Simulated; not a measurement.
# C2SSe: results and run times by method

C2SSe (SMILES S=C=C=[Se]) has 4 atoms, and is taken here as neutral and with spin multiplicity 3, which need not be its ground state. A run at the CCSD(T)/def2-TZVPP level (152 basis functions) needed 53 s, on 1 thread of an Intel Xeon Platinum 8375C (Ice Lake).

Neighbour distances: C–Se 1.71 Å, C–S 1.58 Å, C–C 1.28 Å. Single points, run with an electronic-structure code. Settings: unrestricted. Each run used 1 thread of an Intel Xeon Platinum 8375C (Ice Lake).

| Method | Basis | Energy (hartree) | Correlation energy (hartree) | Dipole (D) | Wall time | Notes |
| --- | --- | --- | --- | --- | --- | --- |
| PBE0 | def2-TZVPD (177 functions) | −2875.40877 | – | 0.50 | 12 s | also forces |
| CCSD(T) | def2-TZVPP (152 functions) | −2873.83636 | −0.76172 | – | 53 s | 16 frozen orbitals |

No ratio is drawn from the two times, since the runs differ in settings.

The CCSD(T)/def2-TZVPP run was launched with `dft run input.yaml --threads 1 --pin off --max-ram 2610MiB --events-out events.jsonl --progress --plain --runs-dir runs`.

Times are wall-clock times, each measured once on a shared host, where other jobs can slow it. The times of the program are those of a development build of December 2026. Unless noted, its times include a search for a lower state from other starts. Results belong to these settings; their convergence is not shown here.
